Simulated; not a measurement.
# What PBEsol and HSE06 cost for Mg11Cd5O16

The system is a periodic cell of composition Mg11Cd5O16. A run at the HSE06+SOC level (128 atoms, 1×1×1 k mesh) took 7.7 min, on one NVIDIA GB200 GPU and 8 threads of an Arm Neoverse V2. Every run below took under ten minutes.

Cell: 128 atoms, space group P1, edges of 12.423 Å, angles of 60°, 10.59 Å³ per atom. Single point with forces, populations and analysis of states, computed with an electronic-structure code. Settings: plane waves to 420 eV with PAW; a 1×1×1 k mesh; noncollinear spin. HSE06+SOC took 7.7 min on one NVIDIA GB200 GPU and 8 threads of an Arm Neoverse V2. Result: gap 3.14 eV, largest force 0.173 eV/Å.

Starting cell: 128 atoms, space group P1, edges of 12.338 Å, angles of 60°, 10.37 Å³ per atom. Relaxation of the atoms and part of the cell, computed with an electronic-structure code. Further output: populations. Settings: plane waves to 420 eV with PAW; a 1×1×1 shifted k mesh; no spin polarisation. PBEsol took 7.5 s on one NVIDIA GB200 GPU and 8 threads of an Arm Neoverse V2. Result: relaxed volume 10.59 Å³/atom, gap 2.47 eV.

The HSE06+SOC run was launched with `dft run in.yaml --threads 8 --pin off --max-ram 118750MiB --runs-dir r --events-out ev --progress --plain --backend cuda --devices 0, --max-vram 170GiB`.

Times are wall-clock times, each measured once on a host shared with other jobs, which makes it rough. Other jobs may have used the GPU too. The times of the program are those of a development build of December 2026. With spin, its times can include a search for a lower state. Gaps are read on the k mesh, which can miss the band edges. The results hold for the settings shown, and need not be converged.
